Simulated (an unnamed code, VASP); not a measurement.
# How long does HSE06 take for YScAs2?

The system is a crystal of composition YScAs2. A run at the HSE06 level (4 atoms, 4×4×4 k mesh) needed 28 s in the unnamed code, on 4 threads of an Arm Neoverse V1.

Cell: 4 atoms, space group R-3m, edges of 6.912 Å, angles of 33.6°, 22.58 Å³ per atom. Single points with forces and stress, computed with the unnamed code. Settings: no spin polarisation.
- PBE (plane waves to 420 eV with PAW; 6×6×6 mesh): 1.5 s on 4 threads of an Arm Neoverse V1; no gap, pressure 0.2 GPa, largest force 0.025 eV/Å
- r²SCAN (plane waves to 500 eV with PAW; 8×8×8 mesh; also bands on a path): 15 s on 2 threads of an Arm Neoverse V1; no gap, pressure 0.0 GPa, largest force 0.002 eV/Å
- HSE06 (plane waves to 420 eV with PAW; 4×4×4 mesh; also fields on a grid): 28 s on 4 threads of an Arm Neoverse V1; pressure −0.5 GPa, largest force 0.021 eV/Å

No ratio to PBE is drawn for r²SCAN or HSE06, since the runs differ in hardware or settings.

Starting cell: 4 atoms, space group R-3m, edges of 6.911 Å, angles of 33.7°, 22.63 Å³ per atom. Relaxation of cell and atoms, computed with VASP 6.6.1. Settings: plane waves to 550 eV with PAW (As, Sc_sv, Y_sv); a 6×6×6 k mesh; no spin polarisation. r²SCAN result: relaxed volume 22.63 Å³/atom, no gap.

r²SCAN includes a first relaxation with PBE.

The HSE06 run was launched with `dft run input.yaml --threads 4 --pin off --max-ram 3686MiB --backend cpu --events-out ev --progress --plain --runs-dir out`.

Each time is the wall time of a single run on a shared host, where other jobs can slow it. The unnamed code was a development build of December 2026, and later builds may differ in speed. Results belong to these settings; their convergence is not shown here.
